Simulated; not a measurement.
# Zn2O: results and run times by method

The system is a crystal of composition Zn2O. A run at the r²SCAN level (6 atoms, 12×12×4 k mesh) needed 1.8 min, on 1 thread of an Intel Xeon at 2.5 GHz (Skylake/Cascade Lake).

Cell: 6 atoms, space group P3m1, edges of 3.169, 3.169 and 9.570 Å, angles of 90°, 90° and 120°, 13.87 Å³ per atom. Single points with forces and stress, computed with an electronic-structure code. Settings: a 12×12×4 k mesh; no spin polarisation. Each run used 1 thread of an Intel Xeon at 2.5 GHz (Skylake/Cascade Lake).
- PBE (plane waves to 420 eV with PAW; also bands on a path, DOS, Bader charges, populations and fields on a grid): 4.1 min; no gap, pressure 0.0 GPa, largest force 0.002 eV/Å
- r²SCAN (plane waves to 500 eV with PAW): 1.8 min; no gap, pressure −4.8 GPa, largest force 0.210 eV/Å

No ratio is drawn from the two times, since the runs differ in settings.

The r²SCAN run was launched with `dft run input.yaml --threads 1 --pin off --max-ram 2560MiB --backend cpu --events-out ev --progress --plain --runs-dir out`.

Each time is the wall time of a single run on a host shared with other jobs, which makes it rough. The times of the program are those of a development build of December 2026. Results belong to these settings; their convergence is not shown here.
